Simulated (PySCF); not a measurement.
# Timings for AsH4O: PBE, PBE-QIDH and more

AsH4O has 6 atoms, and is taken here as neutral and with spin multiplicity 2. A run at the PBE-QIDH/def2-TZVPP level (135 basis functions) took 86 s in PySCF, on 1 thread of an Intel Xeon at 2.3 GHz. Every run below took under five minutes.

Neighbour distances: As–H 1.52 to 1.53 Å, O–H 0.96 Å. No bond of normal length joins AsH2 and H2O, which come within 3.06 Å. The geometry comes from a search for a transition state. Single points, run with PySCF 2.14.0. Settings: def2-TZVPP (135 functions); unrestricted; density fitting. Each run used 1 thread of an Intel Xeon at 2.3 GHz.

| Method | Energy (hartree) | Dipole (D) | Wall time | Notes |
| --- | --- | --- | --- | --- |
| PBE-D4 | −2313.07904 | 1.45 | 15 s |  |
| SVWN5 | −2309.64114 | 1.46 | 10 s |  |
| r²SCAN-D4 | −2313.45254 | 1.47 | 27 s |  |
| B3LYP-D4 | −2313.55469 | 1.55 | 14 s |  |
| PBE0-D4 | −2313.14628 | 1.52 | 2.1 min |  |
| ωB97M-V | −2313.33751 | 1.55 | 58 s |  |
| PBE-QIDH | −2312.76481 | – | 86 s | 15 frozen orbitals |

At the same numerical settings on the same kind of machine, r²SCAN-D4 took about 1.9 times as long as PBE-D4, ωB97M-V about 3.9 times and PBE-QIDH about 5.9 times.

The PBE-QIDH run was launched with `python input.py`.

Each time is the wall time of a single run on a host shared with other jobs, which makes it rough. The results hold for the settings shown, and need not be converged.
